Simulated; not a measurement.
# Timings for AlAsH: PBE, CCSDT(Q) and more

AlAsH has 3 atoms, and is taken here with a charge of +1 and with spin multiplicity 5, which need not be its ground state. A run at the CCSDT(Q)/cc-pVDZ level (50 basis functions) finished in 5.5 s, on 1 thread of an Intel Xeon 6975P-C (Granite Rapids). Every run below took under ten seconds.

Neighbour distances: Al–As 2.49 Å, Al–H 1.62 Å. Single points, run with an electronic-structure code. Settings: cc-pVDZ (50 functions). Hardware for each run: 1 thread of an Intel Xeon 6975P-C (Granite Rapids).

| Method | Energy (hartree) | Correlation energy (hartree) | Wall time | Notes |
| --- | --- | --- | --- | --- |
| PBE | −2477.98912 | – | 0.90 s | unrestricted |
| r²SCAN | −2478.42507 | – | 1.8 s | unrestricted |
| HF | −2476.34667 | – | 0.54 s | unrestricted |
| B3LYP | −2478.52313 | – | 1.2 s | unrestricted |
| PBE0 | −2478.07944 | – | 1.2 s | unrestricted |
| ωB97M-V | −2478.32122 | – | 4.2 s | unrestricted |
| B2PLYP | −2477.92722 | – | 1.2 s | 19 frozen orbitals; unrestricted |
| MP2 | −2476.43499 | −0.09233 | 0.66 s | 19 frozen orbitals; restricted open-shell |
| RPA@PBE | −2476.53557 | −0.21444 | 1.0 s | 19 frozen orbitals; unrestricted |
| CCSD(T) | −2476.46701 | −0.12034 | 1.3 s | 19 frozen orbitals; unrestricted |
| CCSDT(Q) | −2476.46801 | −0.12134 | 5.5 s | 19 frozen orbitals; unrestricted |

No ratio to PBE is drawn for the higher levels, because of different settings or searches for a lower state. CCSDT(Q) lies 1.00 millihartree below CCSD(T).

The CCSDT(Q) run was launched with `dft run in.yaml --threads 1 --pin off --events-out ev --progress --plain --max-ram 2393MiB`.

Times are wall-clock times, each measured once on a shared host, where other jobs can slow it. The program was a development build of December 2026, and later builds may differ in speed. Unless noted, its times include a search for a lower state from other starts. The results hold for the settings shown, and need not be converged.
